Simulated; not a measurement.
# Timings for CH8N2Si: PBE, CCSD(T) and more

CH8N2Si has 12 atoms, and is taken here as neutral and with spin multiplicity 1. A run at the CCSD(T)/def2-TZVPP level (247 basis functions) took 1.8 min, on 4 threads of an Arm Neoverse V2.

Neighbour distances include: Si–N 1.64 to 1.86 Å, C–N 1.43 Å, Si–H 1.50 Å, N–H 1.01 to 1.17 Å. The geometry comes from a search for a transition state. Single points, computed with an electronic-structure code. Hardware for each run: 4 threads of an Arm Neoverse V2.

| Method | Basis | Energy (hartree) | Correlation energy (hartree) | HOMO–LUMO gap (eV) | Wall time | Notes |
| --- | --- | --- | --- | --- | --- | --- |
| BLYP-D4 | def2-TZVPP (247 functions) | −441.90489 | – | – | 1.7 s |  |
| PBE-D4 | def2-TZVPP (247 functions) | −441.62061 | – | – | 1.7 s |  |
| B97M-V | def2-TZVPP (247 functions) | −441.86043 | – | – | 8.5 s |  |
| r²SCAN-D4 | def2-TZVPP (247 functions) | −441.84311 | – | – | 3.6 s |  |
| HF | STO-3G (32 functions) | −435.01933 | – | – | 0.10 s |  |
| B3LYP-D4 | def2-TZVPP (247 functions) | −441.99765 | – | – | 2.2 s |  |
| PBE0-D4 | def2-TZVPP (247 functions) | −441.65987 | – | 5.65 | 2.5 s |  |
| ωB97M-V | def2-TZVPP (247 functions) | −441.85548 | – | – | 7.0 s |  |
| B2PLYP | def2-TZVPP (247 functions) | −441.70550 | – | – | 4.4 s | 8 frozen orbitals |
| MP2 | def2-QZVPP (481 functions) | −441.20398 | −0.80814 | – | 20 s | 8 frozen orbitals |
| RPA@PBE | def2-TZVPP (247 functions) | −441.58642 | −1.25889 | – | 4.7 s | 8 frozen orbitals |
| CCSD(T) | def2-TZVPP (247 functions) | −441.20431 | −0.82559 | – | 1.8 min | 8 frozen orbitals |

At the same numerical settings on the same kind of machine, B2PLYP/def2-TZVPP took about 2.6 times as long as PBE-D4/def2-TZVPP, RPA@PBE/def2-TZVPP about 2.8 times and CCSD(T)/def2-TZVPP about 62 times. No ratio to PBE-D4/def2-TZVPP is drawn for MP2/def2-QZVPP, since the runs differ in settings.

The CCSD(T)/def2-TZVPP run was launched with `dft run in.yaml --threads 4 --pin off --events-out ev --progress --plain --max-ram 9574MiB`.

Times are wall-clock times, each measured once on a shared host, where other jobs can slow it. The program was a development build of December 2026, and later builds may differ in speed. Unless noted, its times include a search for a lower state from other starts. Results belong to these settings; their convergence is not shown here.
